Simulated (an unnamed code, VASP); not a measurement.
# CsLi2F3: results and run times by method

The system is a crystal of composition CsLi2F3. A relaxation of cell and atoms at the r²SCAN+rVV10 level (6 atoms, 12×12×4 k mesh) needed 68 s in the unnamed code, on 2 threads of an Arm Neoverse V1.

Starting cell: 6 atoms, space group P-3m1, edges of 3.353, 3.353 and 8.351 Å, angles of 90°, 90° and 120°, 13.55 Å³ per atom. Relaxation of cell and atoms, computed with the unnamed code. Settings: plane waves to 500 eV with PAW; a 12×12×4 k mesh; no spin polarisation. r²SCAN+rVV10 took 68 s on 2 threads of an Arm Neoverse V1. Result: relaxed volume 13.50 Å³/atom, gap 5.16 eV.

The cell is the same as at the start above. Single point with forces, stress and fields on a grid, run with VASP 6.6.1. Settings: plane waves to 750 eV with PAW (Cs_sv, F, Li_sv); a 9×9×4 k mesh; no spin polarisation; PBEsol. Result: gap 4.61 eV, pressure 0.0 GPa, largest force 0.029 eV/Å.

The r²SCAN+rVV10 run was launched with `dft run input.yaml --threads 2 --pin off --max-ram 2211MiB --backend cpu --events-out ev --progress --plain --runs-dir out`.

Each time is the wall time of a single run on a shared host, where other jobs can slow it. The times of the unnamed code are those of a development build of December 2026. Gaps are read on the k mesh, which can miss the band edges. The results hold for the settings shown, and need not be converged.
